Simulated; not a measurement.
How long does CCSD(T) take for SiNH3OBrCl?

SiNH3OBrCl has 8 atoms, and is taken here with a charge of +1 and with spin multiplicity 2. A run at the CCSD(T)/def2-TZVPP level (236 basis functions) needed 23 s, on one NVIDIA H100 GPU and 2 threads of an AMD EPYC 7R13 (Zen 3).

Neighbour distances include: Si–Br 2.21 Å, Si–Cl 2.04 Å, Si–O 1.63 Å, Si–N 1.69 Å. Single points, computed with an electronic-structure code. Settings: unrestricted.

Method     Basis                       Energy (hartree)  Correlation energy (hartree)  Wall time  Hardware                                            Notes
PBE-D4     def2-TZVPP (236 functions)  −3454.69692       –                             17 s       2 threads, AMD EPYC 7R13 (Zen 3)
r²SCAN-D4  def2-TZVPP (236 functions)  −3455.42054       –                             26 s       2 threads, AMD EPYC 7R13 (Zen 3)
B3LYP-D4   def2-TZVPP (236 functions)  −3455.61913       –                             29 s       2 threads, AMD EPYC 7R13 (Zen 3)
PBE0-D4    def2-TZVPP (236 functions)  −3454.83828       –                             24 s       2 threads, AMD EPYC 7R13 (Zen 3)
ωB97M-V    def2-TZVPP (236 functions)  −3455.31072       –                             86 s       2 threads, AMD EPYC 7R13 (Zen 3)
B2PLYP     def2-TZVPP (236 functions)  −3454.81664       –                             33 s       2 threads, AMD EPYC 7R13 (Zen 3)                    21 frozen orbitals
MP2        def2-QZVPP (433 functions)  −3453.29091       −1.36034                      28 s       1 × NVIDIA H100 + 2 threads, AMD EPYC 7R13 (Zen 3)  21 frozen orbitals
CCSD(T)    def2-TZVPP (236 functions)  −3452.91728       −1.06459                      23 s       1 × NVIDIA H100 + 2 threads, AMD EPYC 7R13 (Zen 3)  21 frozen orbitals

No ratio to PBE-D4/def2-TZVPP is drawn for the higher levels, because of different hardware or settings or searches for a lower state.

The CCSD(T)/def2-TZVPP run was launched with:
    dft run in.yaml --threads 2 --pin off --events-out ev --progress --plain --max-ram 22528MiB --backend cuda --devices 0, --max-vram 18GiB

Times are wall-clock times, each measured once on a shared host, where other jobs can slow it. Other jobs may have used the GPU too. The times of the program are those of a development build of December 2026. Unless noted, its times include a search for a lower state from other starts. The results hold for the settings shown, and need not be converged.
